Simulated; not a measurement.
BSiH5Se: results and run times by method

BSiH5Se (SMILES B[Se][SiH3]) has 8 atoms, and is taken here as neutral and with spin multiplicity 1. A run at the CCSD(T)/def2-TZVPP level (191 basis functions) needed 6.3 min, on 4 threads of an Arm Neoverse N1. Every run below took under ten minutes.

Neighbour distances: Si–Se 2.50 Å, B–Se 1.80 Å, Si–H 1.28 to 1.55 Å, B–H 0.79 to 1.32 Å. The geometry need not be a minimum. Single points with forces, run with an electronic-structure code. Settings: def2-TZVPP (191 functions). Hardware for each run: 4 threads of an Arm Neoverse N1.

Method     Energy (hartree)  Correlation energy (hartree)  HOMO–LUMO gap (eV)  Dipole (D)  Wall time  Notes
PBE-D4     −2718.18094       –                             –                   2.31        2.7 s
B97M-V     −2718.24484       –                             –                   2.38        11 s
r²SCAN-D4  −2718.68518       –                             –                   2.42        5.5 s
BHLYP-D4   −2718.72867       –                             –                   2.58        4.3 s
PBE0-D4    −2718.29814       –                             6.25                2.42        4.6 s
ωB97M-V    −2718.55856       –                             –                   2.59        12 s
CCSD(T)    −2716.78623       −0.56978                      –                   –           6.3 min    15 frozen orbitals

On like hardware and at like settings, r²SCAN-D4 took about 2.1 times as long as PBE-D4, ωB97M-V about 4.5 times and CCSD(T) about 140 times.

The CCSD(T) run was launched with:
    dft run in.yaml --threads 4 --pin off --events-out ev --progress --plain --max-ram 5222MiB

Each time is the wall time of a single run on a host shared with other jobs, which makes it rough. The program was a development build of December 2026, and later builds may differ in speed. Unless noted, its times include a search for a lower state from other starts. Results belong to these settings; their convergence is not shown here.
